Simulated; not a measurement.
# C4Ta4 at 6 levels of theory: results, times and hardware

C4Ta4 has 8 atoms, and is taken here as neutral and with spin multiplicity 3, which need not be its ground state. A run at the MP2/def2-TZVP level (284 basis functions) finished in 24 s, on 4 threads of an Arm Neoverse V2, building on an earlier run. Every run below took under five minutes.

Neighbour distances: Ta–Ta 2.77 to 2.97 Å, Ta–C 2.00 to 2.06 Å. Single points, computed with an electronic-structure code. Settings: def2-TZVP (284 functions); unrestricted; no search from other starts; core potential; started from an earlier run. Hardware for each run: 4 threads of an Arm Neoverse V2.

| Method | Energy (hartree) | Correlation energy (hartree) | Wall time | Notes |
| --- | --- | --- | --- | --- |
| PBE-D4 | −380.43432 | – | 26 s |  |
| r²SCAN-D4 | −380.48818 | – | 45 s |  |
| HF | −376.83219 | – | 89 s |  |
| HSE06-D4 | −380.20511 | – | 33 s |  |
| PBE0-D4 | −380.21208 | – | 63 s |  |
| MP2 | −379.02371 | −2.19152 | 24 s | 4 frozen orbitals |

No ratio to PBE-D4 is drawn for the higher levels, because of a start from an earlier run. ⟨S²⟩ of the unrestricted determinant reaches 3.06, against 2.00 for a pure spin state.

The MP2 run was launched with `dft run in.yaml --threads 4 --pin off --events-out ev --progress --plain --max-ram 4787MiB`.

Each time is the wall time of a single run on a host shared with other jobs, which makes it rough. The times of the program are those of a development build of December 2026. The results hold for the settings shown, and need not be converged.
